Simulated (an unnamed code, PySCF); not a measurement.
What r²SCAN and CCSD(T) cost for C4H5F3S

C4H5F3S (SMILES CC1(C(F)(F)F)CS1) has 13 atoms, and is taken here as neutral and with spin multiplicity 1. A run at the CCSD(T)/def2-SVP level (141 basis functions) needed 35 s in the unnamed code, on 4 threads of an Arm Neoverse V1.

Neighbour distances: C–S 1.82 Å, C–F 1.34 to 1.35 Å, C–C 1.48 to 1.52 Å, C–H 1.10 Å. Single points, run with the unnamed code. Each one ran with 4 threads of an Arm Neoverse V1.

Method   Basis                       Energy (hartree)  Correlation energy (hartree)  Wall time  Notes
MP2      def2-TZVPP (329 functions)  −852.00501        −1.58110                      9.3 s      12 frozen orbitals
CCSD(T)  def2-SVP (141 functions)    −851.05318        −1.31134                      35 s       12 frozen orbitals

No ratio is drawn from the two times, since the runs differ in settings.

Another geometry was used too. Neighbour distances: C–S 1.80 to 1.81 Å, C–F 1.34 to 1.35 Å, C–C 1.49 to 1.52 Å, C–H 1.08 to 1.09 Å. NMR calculation with field gradients, computed with PySCF 2.14.0 (with in-house routines). Settings: pcSseg-1 (168 functions); density fitting; PBE0. Result: mean C shielding 128.7 ppm, mean H shielding 29.63 ppm, HOMO–LUMO gap 6.80 eV.

Neighbour distances: C–S 1.80 to 1.81 Å, C–F 1.34 to 1.35 Å, C–C 1.49 to 1.52 Å, C–H 1.08 to 1.09 Å. Single point, run with the unnamed code. Settings: def2-SVP (141 functions); no search from other starts. r²SCAN-D4 took 2.0 s on 4 threads of an Arm Neoverse V1. Result: energy −852.44707 hartree.

The CCSD(T)/def2-SVP run was launched with:
    dft run input.yaml --threads 4 --pin off --max-ram 7830MiB --events-out events.jsonl --progress --plain --runs-dir runs

Each time is the wall time of a single run on a shared host, where other jobs can slow it. The unnamed code was a development build of December 2026, and later builds may differ in speed. Unless noted, its times include a search for a lower state from other starts. Results belong to these settings; their convergence is not shown here.
